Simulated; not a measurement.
# InSiAsH5: results and run times by method

InSiAsH5 (SMILES [SiH3][AsH2][In]) has 8 atoms, and is taken here as neutral and with spin multiplicity 2. A run at the CCSD(T)/def2-SVP level (101 basis functions) needed 41 s, on 2 threads of an Arm Neoverse V2. Every run below took under a minute.

Neighbour distances: In–As 2.98 Å, Si–As 2.39 Å, As–H 1.55 Å, Si–H 1.50 to 1.52 Å. Single points, run with an electronic-structure code. Settings: unrestricted; core potential. Each one ran with 2 threads of an Arm Neoverse V2.
- MP2 (def2-TZVPP, 210 functions; 18 frozen orbitals): 23 s; energy −2715.92765 hartree, correlation energy −0.67901 hartree
- CCSD(T) (def2-SVP, 101 functions; 18 frozen orbitals): 41 s; energy −2715.33440 hartree, correlation energy −0.47415 hartree

No ratio is drawn from the two times, since the runs differ in settings.

Another geometry was used too. Neighbour distances: In–As 2.77 Å, Si–As 2.27 Å, As–H 1.59 Å, Si–H 1.48 to 1.50 Å. Single point, computed with an electronic-structure code. Settings: def2-SVP (101 functions); unrestricted; no search from other starts; core potential. r²SCAN-D4 took 4.8 s on 2 threads of an Arm Neoverse V2. Result: energy −2718.14554 hartree.

The CCSD(T)/def2-SVP run was launched with `dft run input.yaml --threads 2 --pin off --max-ram 4350MiB --events-out events.jsonl --progress --plain --runs-dir runs`.

Times are wall-clock times, each measured once on a shared host, where other jobs can slow it. The times of the program are those of a development build of December 2026. Unless noted, its times include a search for a lower state from other starts. The results hold for the settings shown, and need not be converged.
